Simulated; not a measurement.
The cost of calculations on B8N8H22

B8N8H22 has 38 atoms, and is taken here as neutral and with spin multiplicity 1. A run at the CCSD(T)/def2-SVP level (334 basis functions) needed 39 s, on one NVIDIA H100 GPU and 2 threads of an AMD EPYC 7R13 (Zen 3), building on an earlier run. Every run below took under a minute.

Neighbour distances: B–N 1.56 to 1.61 Å, N–H 1.03 Å, B–H 1.23 to 1.24 Å. Single points, run with an electronic-structure code. Settings: no search from other starts. Each one ran with one NVIDIA H100 GPU and 2 threads of an AMD EPYC 7R13 (Zen 3).

Method      Basis                      Energy (hartree)  Correlation energy (hartree)  HOMO–LUMO gap (eV)  Dipole (D)  Wall time  Notes
PBE-D4      def2-TZVP (628 functions)  −650.02595        –                             5.37                –           7.5 s      density fitting; started from an earlier run
B97M-V      def2-TZVP (628 functions)  −650.88426        –                             5.86                –           11 s       density fitting; started from an earlier run
r²SCAN-D4   def2-TZVP (628 functions)  −650.50925        –                             6.24                0.55        13 s       density fitting; started from an earlier run; also forces
HF          def2-TZVP (628 functions)  −646.63409        –                             13.09               –           6.0 s      density fitting; started from an earlier run
B3LYP-D4    6-31G (188 functions)      −650.56556        –                             7.92                –           8.0 s
PBE0-D4     def2-TZVP (628 functions)  −650.12870        –                             7.46                0.52        11 s       density fitting; started from an earlier run; also forces
r²SCAN0-D4  def2-TZVP (628 functions)  −650.46266        –                             8.03                –           8.0 s      density fitting; started from an earlier run
PBE-QIDH    6-31G* (268 functions)     −649.56432        –                             –                   –           18 s       16 frozen orbitals; density fitting; also forces
MP2         def2-TZVP (628 functions)  −649.22645        −2.59219                      –                   –           14 s       16 frozen orbitals; started from an earlier run
RPA@PBE     def2-TZVP (628 functions)  −650.67007        −4.19355                      –                   –           15 s       16 frozen orbitals; started from an earlier run
CCSD(T)     def2-SVP (334 functions)   −648.33118        −2.37851                      –                   –           39 s       16 frozen orbitals; started from an earlier run

No ratio to PBE-D4/def2-TZVP is drawn for the higher levels, because of different settings or a start from an earlier run.

The CCSD(T)/def2-SVP run was launched with:
    dft run in.yaml --threads 2 --pin off --events-out ev --progress --plain --max-ram 32768MiB --backend cuda --devices 0, --max-vram 18GiB

Each time is the wall time of a single run on a shared host, where other jobs can slow it. Other jobs may have used the GPU too. The times of the program are those of a development build of December 2026. Results belong to these settings; their convergence is not shown here.
